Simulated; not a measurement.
# What PBE and r²SCAN cost for Nb5Si3

The system is a crystal of composition Nb5Si3. A relaxation of cell and atoms at the r²SCAN level (16 atoms, 8×8×8 k mesh) finished in 3.6 min, on 8 threads of an Arm Neoverse V1. Every run below took under five minutes.

Starting cell: 16 atoms, space group I4/mcm, edges of 7.573 Å, angles of 128.3°, 128.3° and 76.1°, 16.24 Å³ per atom. Relaxations of cell and atoms, run with an electronic-structure code. Settings: an 8×8×8 k mesh; no spin polarisation.
- PBE (plane waves to 420 eV with PAW (an earlier set)): 61 s on 8 threads of an Intel Xeon 6975P-C (Granite Rapids); relaxed volume 16.24 Å³/atom, no gap
- PBEsol (plane waves to 420 eV with PAW (an earlier set)): 63 s on 8 threads of an Intel Xeon 6975P-C (Granite Rapids); relaxed volume 15.82 Å³/atom, no gap
- r²SCAN (plane waves to 500 eV with PAW (an earlier set); also fields on a grid): 3.6 min on 8 threads of an Arm Neoverse V1; relaxed volume 16.11 Å³/atom, no gap

No ratio to PBE is drawn for r²SCAN, since the runs differ in hardware and settings.

The r²SCAN run was launched with `dft run input.yaml --threads 8 --pin off --max-ram 22528MiB --backend cpu --events-out ev --progress --plain --runs-dir out`.

Each time is the wall time of a single run on a host shared with other jobs, which makes it rough. The times of the program are those of a development build of December 2026. Results belong to these settings; their convergence is not shown here.
